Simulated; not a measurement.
# Timings for C12H10HfN2: PBE, PBE0 and more

C12H10HfN2 has 25 atoms, and is taken here as neutral and with spin multiplicity 3, which need not be its ground state. A run at the PBE0-D4/def2-TZVP level (534 basis functions) needed 6.0 s, on one NVIDIA H100 GPU and 2 threads of an AMD EPYC 7R13 (Zen 3). Every run below took under ten seconds.

Neighbour distances: Hf–C 2.24 to 2.54 Å, C–N 1.18 Å, C–C 1.42 to 1.43 Å, C–H 1.10 Å. Single points, run with an electronic-structure code. Settings: def2-TZVP (534 functions); unrestricted; no search from other starts; density fitting; core potential. Hardware for each run: one NVIDIA H100 GPU and 2 threads of an AMD EPYC 7R13 (Zen 3).
- PBE-D4 (started from an earlier run): 4.6 s; energy −620.31183 hartree
- r²SCAN-D4 (started from an earlier run): 7.0 s; energy −620.69301 hartree
- PBE0-D4: 6.0 s; energy −620.30298 hartree

No ratio to PBE-D4 is drawn for r²SCAN-D4 or PBE0-D4, because of different settings or a start from an earlier run.

The PBE0-D4 run was launched with `dft run in.yaml --threads 2 --pin off --events-out ev --progress --plain --max-ram 22528MiB --backend cuda --devices 0, --max-vram 18GiB`.

Each time is the wall time of a single run on a host shared with other jobs, which makes it rough. Other jobs may have used the GPU too. The program was a development build of December 2026, and later builds may differ in speed. The results hold for the settings shown, and need not be converged.
